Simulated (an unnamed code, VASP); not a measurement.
# PtTl2Br4: results and run times by method

The system is a crystal of composition PtTl2Br4. A relaxation of cell and atoms at the r²SCAN+rVV10 level (7 atoms, 4×4×4 k mesh) needed 2.2 h in VASP, with 1 MPI rank on an AMD EPYC (Zen 5).

Starting cell: 7 atoms, space group P-42m, edges of 5.557, 5.557 and 6.886 Å, angles of 90°, 30.38 Å³ per atom. Relaxation of cell and atoms, computed with VASP 6.6.1. Settings: plane waves to 550 eV with PAW (Br, Pt, Tl_d); a 4×4×4 k mesh; no spin polarisation. r²SCAN+rVV10 took 2.2 h with 1 MPI rank on an AMD EPYC (Zen 5). Result: relaxed volume 30.16 Å³/atom, no gap.

The time of r²SCAN+rVV10 includes a first relaxation with PBE, which took 28 min.

Starting cell: 7 atoms, space group P-42m, edges of 6.025, 6.025 and 6.102 Å, angles of 90°, 31.64 Å³ per atom. Relaxation of cell and atoms, run with the unnamed code. Settings: plane waves to 420 eV with PAW; a 4×4×4 k mesh; no spin polarisation; PBEsol. Result: relaxed volume 30.38 Å³/atom, no gap.

Each step of the r²SCAN+rVV10 run was launched with `mpirun -np 1 vasp_std > vasp.out`.

Each time is the wall time of a single run on a host shared with other jobs, which makes it rough. The unnamed code was a development build of December 2026. The results hold for the settings shown, and need not be converged.
